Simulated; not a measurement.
C10H14Cl2CrO4: results and run times by method

C10H14Cl2CrO4 has 31 atoms, and is taken here with a charge of −2 and with spin multiplicity 5, which need not be its ground state. A run at the RPA@PBE/def2-SVP level (333 basis functions) took 6.5 s, on one NVIDIA H100 GPU and 2 threads of an AMD EPYC 7R13 (Zen 3), building on an earlier run.

Neighbour distances include: Cr–Cl 2.39 Å, Cr–O 1.97 Å, C–O 1.29 Å, C–C 1.41 to 1.51 Å. Single points, run with an electronic-structure code. Settings: unrestricted; no search from other starts. Hardware for each run: one NVIDIA H100 GPU and 2 threads of an AMD EPYC 7R13 (Zen 3).

Method     Basis                      Energy (hartree)  Correlation energy (hartree)  Wall time  Notes
PBE-D4     def2-SVP (333 functions)   −2653.14406       –                             5.5 s      started from an earlier run
r²SCAN-D4  def2-TZVP (637 functions)  −2655.36390       –                             8.0 s      density fitting; started from an earlier run; also forces
HF         6-31G (207 functions)      −2648.33408       –                             2.7 s
B3LYP-D4   6-31G (207 functions)      −2655.25978       –                             4.5 s
HSE06-D4   def2-TZVP (637 functions)  −2654.43694       –                             7.5 s      density fitting; started from an earlier run; also forces
PBE0-D4    def2-SVP (333 functions)   −2653.25231       –                             4.0 s      started from an earlier run
MP2        def2-SVP (333 functions)   −2650.37983       −2.60348                      4.4 s      29 frozen orbitals; started from an earlier run
RPA@PBE    def2-SVP (333 functions)   −2651.73959       −4.25737                      6.5 s      29 frozen orbitals; started from an earlier run

No ratio to PBE-D4/def2-SVP is drawn for the higher levels, because of different settings or a start from an earlier run. The highest filled level lies above zero in at least one run, where the extra charge is then held only by the finite basis. ⟨S²⟩ of the unrestricted determinant reaches 6.20, against 6.00 for a pure spin state.

The RPA@PBE/def2-SVP run was launched with:
    dft run in.yaml --threads 2 --pin off --events-out ev --progress --plain --max-ram 22528MiB --backend cuda --devices 0, --max-vram 18GiB

Each time is the wall time of a single run on a host shared with other jobs, which makes it rough. Other jobs may have used the GPU too. The times of the program are those of a development build of December 2026. The results hold for the settings shown, and need not be converged.
